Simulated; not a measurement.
# Hf4S8 at 2 levels of theory: results, times and hardware

The system is a slab of composition Hf4S8. A relaxation of the atoms and part of the cell at the r²SCAN level (12 atoms, 9×9×1 k mesh) finished in 5.1 min, on 4 threads of an Arm Neoverse V2. Every run below took under ten minutes.

Starting cell: 12 atoms, edges of 3.609, 3.609 and 66.445 Å, angles of 90°, 90° and 120°. Relaxations of the atoms and part of the cell, computed with an electronic-structure code. Settings: a 9×9×1 k mesh; no spin polarisation. Each one ran with 4 threads of an Arm Neoverse V2.
- LDA (plane waves to 420 eV with PAW): 1.7 min; gap 0.83 eV
- r²SCAN (plane waves to 500 eV with PAW): 5.1 min; gap 1.62 eV

No ratio is drawn from the two times, since the runs differ in settings.

The r²SCAN run was launched with `dft run input.yaml --threads 4 --pin off --max-ram 10240MiB --backend cpu --events-out ev --progress --plain --runs-dir out`.

Times are wall-clock times, each measured once on a shared host, where other jobs can slow it. The times of the program are those of a development build of December 2026. Gaps lie between the cell's highest filled and lowest empty level on the k mesh. The results hold for the settings shown, and need not be converged.
